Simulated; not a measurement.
# How long does CCSD(T) take for C4H5FGeS?

C4H5FGeS (SMILES Fc1csc[c]1[GeH3]) has 12 atoms, and is taken here as neutral and with spin multiplicity 1. A run at the CCSD(T)/def2-SVP level (145 basis functions) finished in 71 s, on 2 threads of an Arm Neoverse V1. Every run below took under five minutes.

Neighbour distances include: Ge–C 1.95 Å, C–S 1.73 Å, C–F 1.34 Å, C–C 1.37 to 1.43 Å. Single points, run with an electronic-structure code. Each run used 2 threads of an Arm Neoverse V1.
- MP2 (def2-TZVPP, 315 functions; 19 frozen orbitals): 22 s; energy −2728.10788 hartree, correlation energy −1.31241 hartree
- CCSD(T) (def2-SVP, 145 functions; 19 frozen orbitals): 71 s; energy −2727.24152 hartree, correlation energy −1.14642 hartree

No ratio is drawn from the two times, since the runs differ in settings.

Another geometry was used too. Neighbour distances include: Ge–C 1.94 Å, C–S 1.72 Å, C–F 1.35 Å, C–C 1.35 to 1.42 Å. Single point, computed with an electronic-structure code. Settings: def2-SVP (145 functions); no search from other starts. r²SCAN-D4 took 4.5 s on 2 threads of an Arm Neoverse V1. Result: energy −2729.70405 hartree, HOMO–LUMO gap 4.79 eV.

The CCSD(T)/def2-SVP run was launched with `dft run input.yaml --threads 2 --pin off --max-ram 5220MiB --events-out events.jsonl --progress --plain --runs-dir runs`.

Times are wall-clock times, each measured once on a host shared with other jobs, which makes it rough. The program was a development build of December 2026, and later builds may differ in speed. Unless noted, its times include a search for a lower state from other starts. The results hold for the settings shown, and need not be converged.
